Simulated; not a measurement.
# C2H8SiTe at 8 levels of theory: results, times and hardware

C2H8SiTe (SMILES CC([SiH3])[TeH]) has 12 atoms, and is taken here as neutral and with spin multiplicity 1. A run at the CCSD(T)/def2-TZVPP level (266 basis functions) needed 4.4 min, on 4 threads of an Arm Neoverse V1. Every run below took under five minutes.

Neighbour distances include: C–Te 2.17 Å, Si–C 1.88 Å, C–C 1.52 Å, Te–H 1.66 Å. Single points, run with an electronic-structure code. Settings: core potential. Each run used 4 threads of an Arm Neoverse V1.

| Method | Basis | Energy (hartree) | Correlation energy (hartree) | HOMO–LUMO gap (eV) | Dipole (D) | Wall time | Notes |
| --- | --- | --- | --- | --- | --- | --- | --- |
| PBE-D4 | def2-TZVPP (266 functions) | −638.29734 | – | 3.42 | 1.08 | 2.8 s | also forces |
| r²SCAN-D4 | def2-TZVPP (266 functions) | −638.59507 | – | 3.85 | 1.14 | 6.0 s | also forces |
| PBE0-D4 | def2-TZVPP (266 functions) | −638.36240 | – | 5.27 | – | 3.6 s |  |
| ωB97M-V | def2-TZVPP (266 functions) | −638.45803 | – | 9.18 | 1.04 | 14 s | also forces |
| ωB97X-V | def2-TZVPP (266 functions) | −638.48588 | – | 9.48 | – | 9.5 s |  |
| B2PLYP | def2-TZVPP (266 functions) | −638.18759 | – | – | – | 7.0 s | 11 frozen orbitals |
| MP2 | def2-QZVPP (506 functions) | −637.51622 | −1.14896 | – | – | 28 s | 11 frozen orbitals |
| CCSD(T) | def2-TZVPP (266 functions) | −637.36483 | −1.01242 | – | – | 4.4 min | 11 frozen orbitals |

With matching settings and hardware, r²SCAN-D4/def2-TZVPP took about 2.1 times as long as PBE-D4/def2-TZVPP, and ωB97M-V/def2-TZVPP about 5.0 times. No ratio to PBE-D4/def2-TZVPP is drawn for the other higher levels, since the runs differ in settings.

The CCSD(T)/def2-TZVPP run was launched with `dft run in.yaml --threads 4 --pin off --events-out ev --progress --plain --max-ram 10444MiB`.

Times are wall-clock times, each measured once on a host shared with other jobs, which makes it rough. The program was a development build of December 2026, and later builds may differ in speed. Unless noted, its times include a search for a lower state from other starts. The results hold for the settings shown, and need not be converged.
